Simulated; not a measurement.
# C6H19NZr2 at 3 levels of theory: results, times and hardware

C6H19NZr2 has 28 atoms, and is taken here as neutral and with spin multiplicity 3, which need not be its ground state. A run at the PBE0-D4/def2-TZVP level (411 basis functions) needed 3.6 min, on 4 threads of an Arm Neoverse V2. Every run below took under five minutes.

Neighbour distances include: Zr–Zr 3.60 Å, Zr–N 2.04 Å, Zr–C 2.23 Å, N–H 1.04 Å. Single points, run with an electronic-structure code. Settings: def2-TZVP (411 functions); unrestricted; no search from other starts; core potential. Each run used 4 threads of an Arm Neoverse V2.
- PBE-D4 (started from an earlier run): 64 s; energy −388.60436 hartree
- r²SCAN-D4 (started from an earlier run): 2.9 min; energy −388.83574 hartree
- PBE0-D4: 3.6 min; energy −388.57668 hartree

No ratio to PBE-D4 is drawn for r²SCAN-D4 or PBE0-D4, because of different settings or a start from an earlier run.

The PBE0-D4 run was launched with `dft run in.yaml --threads 4 --pin off --events-out ev --progress --plain --max-ram 6963MiB`.

Times are wall-clock times, each measured once on a host shared with other jobs, which makes it rough. The program was a development build of December 2026, and later builds may differ in speed. Results belong to these settings; their convergence is not shown here.
